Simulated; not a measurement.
# CH6FNSi2 at 11 levels of theory: results, times and hardware

CH6FNSi2 has 11 atoms, and is taken here as neutral and with spin multiplicity 1. A run at the CCSD(T)/def2-TZVPP level (261 basis functions) finished in 4.3 min, on 4 threads of an Arm Neoverse N1. Every run below took under five minutes.

Neighbour distances include: Si–Si 2.56 Å, Si–F 1.60 Å, Si–N 1.71 to 1.74 Å, Si–C 1.87 to 1.89 Å. Single points, computed with an electronic-structure code. Each one ran with 4 threads of an Arm Neoverse N1.

| Method | Basis | Energy (hartree) | Correlation energy (hartree) | HOMO–LUMO gap (eV) | Dipole (D) | Wall time | Notes |
| --- | --- | --- | --- | --- | --- | --- | --- |
| BLYP-D4 | def2-TZVPP (261 functions) | −775.48824 | – | 5.66 | – | 4.0 s |  |
| revPBE-D4 | def2-TZVPP (261 functions) | −775.36293 | – | 5.71 | – | 3.6 s |  |
| B97M-V | def2-TZVPP (261 functions) | −775.34138 | – | 6.24 | – | 16 s |  |
| r²SCAN-D4 | def2-TZVPP (261 functions) | −775.38579 | – | 6.36 | 1.34 | 9.0 s | also forces |
| HSE06-D4 | def2-TZVPP (261 functions) | −775.06219 | – | 7.04 | – | 6.0 s |  |
| PBE0-D4 | def2-TZVPP (261 functions) | −775.08527 | – | 7.81 | – | 6.0 s |  |
| r²SCAN0-D4 | def2-TZVPP (261 functions) | −775.35716 | – | 8.26 | – | 9.5 s |  |
| PBE-QIDH | def2-TZVPP (261 functions) | −774.88839 | – | – | – | 10 s | 13 frozen orbitals |
| MP2 | def2-QZVPP (491 functions) | −774.32050 | −0.93542 | – | – | 39 s | 13 frozen orbitals |
| RPA@PBE | def2-TZVPP (261 functions) | −774.71417 | −1.42263 | – | – | 9.5 s | 13 frozen orbitals |
| CCSD(T) | def2-TZVPP (261 functions) | −774.29601 | −0.93895 | – | – | 4.3 min | 13 frozen orbitals |

On like hardware and at like settings, PBE-QIDH/def2-TZVPP took about 2.5 times as long as BLYP-D4/def2-TZVPP, RPA@PBE/def2-TZVPP about 2.4 times and CCSD(T)/def2-TZVPP about 66 times. No ratio to BLYP-D4/def2-TZVPP is drawn for r²SCAN-D4/def2-TZVPP or MP2/def2-QZVPP, since the runs differ in settings.

The CCSD(T)/def2-TZVPP run was launched with `dft run in.yaml --threads 4 --pin off --events-out ev --progress --plain --max-ram 10444MiB`.

Times are wall-clock times, each measured once on a shared host, where other jobs can slow it. The times of the program are those of a development build of December 2026. Unless noted, its times include a search for a lower state from other starts. The results hold for the settings shown, and need not be converged.
